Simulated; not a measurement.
# How long does PBE0 take for CH8N2OSSi?

CH8N2OSSi (SMILES NCO[SiH](N)S) has 14 atoms, and is taken here as neutral and with spin multiplicity 1. A geometry optimisation at the PBE0-D4/6-31G* level (114 basis functions) finished in 89 s, on 2 threads of an Intel Xeon Platinum 8259CL (Cascade Lake). Every run below took under five minutes.

Neighbour distances at the start include: Si–S 2.13 Å, Si–O 1.61 Å, Si–N 1.74 Å, C–O 1.44 Å. Geometry optimisations, run with an electronic-structure code.

| Method | Basis | Energy (hartree) | Dipole (D) | Wall time | Hardware | Notes |
| --- | --- | --- | --- | --- | --- | --- |
| B3LYP-D4 | STO-3G (46 functions) | −904.63314 | 1.70 | 57 s | 1 thread, Arm Neoverse V1 | no search from other starts |
| PBE0-D4 | 6-31G* (114 functions) | −914.87591 | 2.73 | 89 s | 2 threads, Intel Xeon Platinum 8259CL (Cascade Lake) |  |

No ratio is drawn from the two times, since the runs differ in hardware and settings.

The PBE0-D4/6-31G* run was launched with `dft run input.yaml --threads 2 --pin off --max-ram 3072MiB --backend cpu --events-out ev --progress --plain --runs-dir out`.

Each time is the wall time of a single run on a shared host, where other jobs can slow it. The times of the program are those of a development build of December 2026. Unless noted, its times include a search for a lower state from other starts. Results belong to these settings; their convergence is not shown here.
